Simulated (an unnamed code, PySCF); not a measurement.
# The cost of calculations on C5H8OSi

C5H8OSi (SMILES C#C[SiH]1CCCO1) has 15 atoms, and is taken here as neutral and with spin multiplicity 1. A run at the CCSD(T)/def2-SVP level (142 basis functions) finished in 6.3 s in the unnamed code, on 4 threads of an AMD EPYC 9R45 (Zen 5).

Neighbour distances include: Si–O 1.64 Å, Si–C 1.85 to 1.91 Å, C–O 1.41 Å, C–C 1.20 to 1.53 Å. NMR calculations with field gradients, computed with PySCF 2.14.0 (with in-house routines). Settings: density fitting. Each run used 1 thread of an Arm Neoverse V2.

| Method | Basis | Mean C shielding (ppm) | Mean H shielding (ppm) | HOMO–LUMO gap (eV) |
| --- | --- | --- | --- | --- |
| OLYP | 6-311G** (182 functions) | 128.2 | 29.39 | 5.32 |
| PBE0 | pcSseg-1 (166 functions) | 125.0 | 29.08 | 7.61 |

Another geometry was used too. Neighbour distances include: Si–O 1.68 Å, Si–C 1.84 to 1.89 Å, C–O 1.43 Å, C–C 1.22 to 1.55 Å. Single points, computed with the unnamed code. Each one ran with 4 threads of an AMD EPYC 9R45 (Zen 5).

| Method | Basis | Energy (hartree) | Correlation energy (hartree) | Wall time | Notes |
| --- | --- | --- | --- | --- | --- |
| MP2 | def2-TZVPP (340 functions) | −559.06036 | −1.15903 | 2.9 s | 11 frozen orbitals |
| CCSD(T) | def2-SVP (142 functions) | −558.52017 | −1.03495 | 6.3 s | 11 frozen orbitals |

No ratio is drawn from the two times, since the runs differ in settings.

Neighbour distances include: Si–O 1.64 Å, Si–C 1.85 to 1.91 Å, C–O 1.41 Å, C–C 1.20 to 1.53 Å. Single point, run with the unnamed code. Settings: def2-SVP (142 functions); no search from other starts. r²SCAN-D4 took 0.60 s on 4 threads of an AMD EPYC 9R45 (Zen 5). Result: energy −559.55895 hartree.

The CCSD(T)/def2-SVP run was launched with `dft run input.yaml --threads 4 --pin off --max-ram 7830MiB --events-out events.jsonl --progress --plain --runs-dir runs`.

Times are wall-clock times, each measured once on a host shared with other jobs, which makes it rough. The unnamed code was a development build of December 2026, and later builds may differ in speed. Unless noted, its times include a search for a lower state from other starts. Results belong to these settings; their convergence is not shown here.
